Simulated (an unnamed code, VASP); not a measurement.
# How long does HSE06 take for Sr8Ti8O24?

The system is a supercell of composition Sr8Ti8O24. A run at the HSE06 level (40 atoms, 1×1×1 shifted k mesh) needed 40 s in the unnamed code, on one NVIDIA H100 GPU and 2 threads of an AMD EPYC 7R13 (Zen 3).

Cell: 40 atoms, edges of 7.783 Å, angles of 90°, 11.79 Å³ per atom. Single points with forces, populations and analysis of states, computed with the unnamed code. Settings: a 1×1×1 shifted k mesh; no spin polarisation; symmetry off.

| Method | Basis | Gap (eV) | Largest force (eV/Å) | Wall time | Hardware |
| --- | --- | --- | --- | --- | --- |
| r²SCAN | PAW, 500 eV | 3.18 | 0.164 | 38 s | 2 threads, AMD EPYC 7R13 (Zen 3) |
| HSE06 | PAW, 420 eV | 4.41 | 0.451 | 40 s | 1 × NVIDIA H100 + 2 threads, AMD EPYC 7R13 (Zen 3) |

No cost ratio is given, since the runs differ in hardware and settings.

Cell: 40 atoms, edges of 7.783 Å, angles of 90°, 11.79 Å³ per atom. Its atoms' positions may differ from those above. Single points with forces and stress, run with VASP 6.6.1. Settings: plane waves to 520 eV with PAW (O, Sr_sv, Ti_sv); a 1×1×1 shifted k mesh; no spin polarisation; symmetry off.

| Method | Gap (eV) | Pressure (GPa) | Largest force (eV/Å) |
| --- | --- | --- | --- |
| PBEsol | 2.88 | 6.3 | 0.081 |
| r²SCAN | 3.26 | 9.5 | 0.233 |

From PBEsol to r²SCAN the gap goes from 2.88 to 3.26 eV.

The HSE06 run was launched with `dft run in.yaml --threads 2 --pin off --max-ram 30400MiB --runs-dir r --events-out ev --progress --plain --backend cuda --devices 0, --max-vram 18GiB`.

Each time is the wall time of a single run on a shared host, where other jobs can slow it. Other jobs may have used the GPU too. The unnamed code was a development build of December 2026, and later builds may differ in speed. Gaps lie between the cell's highest filled and lowest empty level on the k mesh. The 1×1×1 mesh is coarse, and a denser one would cost more. Results belong to these settings; their convergence is not shown here.
